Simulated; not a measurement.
# The cost of calculations on Ca4Se4

Ca4Se4 has 8 atoms, and is taken here with a charge of −1 and with spin multiplicity 2. A run at the RPA@PBE/def2-SVPD level (272 basis functions) finished in 58 s, on 4 threads of an AMD EPYC 7B13 (Zen 3), building on an earlier run.

Neighbour distances: Ca–Se 2.81 to 2.82 Å, Ca–Ca 3.64 to 3.65 Å. Single points, computed with an electronic-structure code. Settings: unrestricted; no search from other starts. Each run used 4 threads of an AMD EPYC 7B13 (Zen 3).

| Method | Basis | Energy (hartree) | Correlation energy (hartree) | Wall time | Notes |
| --- | --- | --- | --- | --- | --- |
| PBE-D4 | def2-SVPD (272 functions) | −12313.38666 | – | 21 s | started from an earlier run |
| r²SCAN-D4 | def2-SVP (224 functions) | −12315.54916 | – | 41 s | started from an earlier run; also forces |
| HF | 6-31G (216 functions) | −12305.44741 | – | 59 s |  |
| B3LYP-D4 | 6-31G (216 functions) | −12315.83095 | – | 27 s |  |
| PBE0-D4 | def2-SVPD (272 functions) | −12313.88034 | – | 39 s | started from an earlier run |
| MP2 | def2-SVPD (272 functions) | −12307.02058 | −1.50082 | 54 s | 56 frozen orbitals; started from an earlier run |
| RPA@PBE | def2-SVPD (272 functions) | −12307.61395 | −2.21364 | 58 s | 56 frozen orbitals; started from an earlier run |

At the same numerical settings on the same kind of machine, B3LYP-D4/6-31G took about 0.45 times as long as HF/6-31G. A ratio under one can come from fewer iterations or a quieter host. No ratio to HF/6-31G is drawn for PBE0-D4/def2-SVPD, MP2/def2-SVPD or RPA@PBE/def2-SVPD, since the runs differ in settings. The highest filled level lies above zero in at least one run, where the extra charge is then held only by the finite basis.

The RPA@PBE/def2-SVPD run was launched with `dft run in.yaml --threads 4 --pin off --events-out ev --progress --plain --max-ram 6963MiB`.

Each time is the wall time of a single run on a host shared with other jobs, which makes it rough. The times of the program are those of a development build of December 2026. The results hold for the settings shown, and need not be converged.
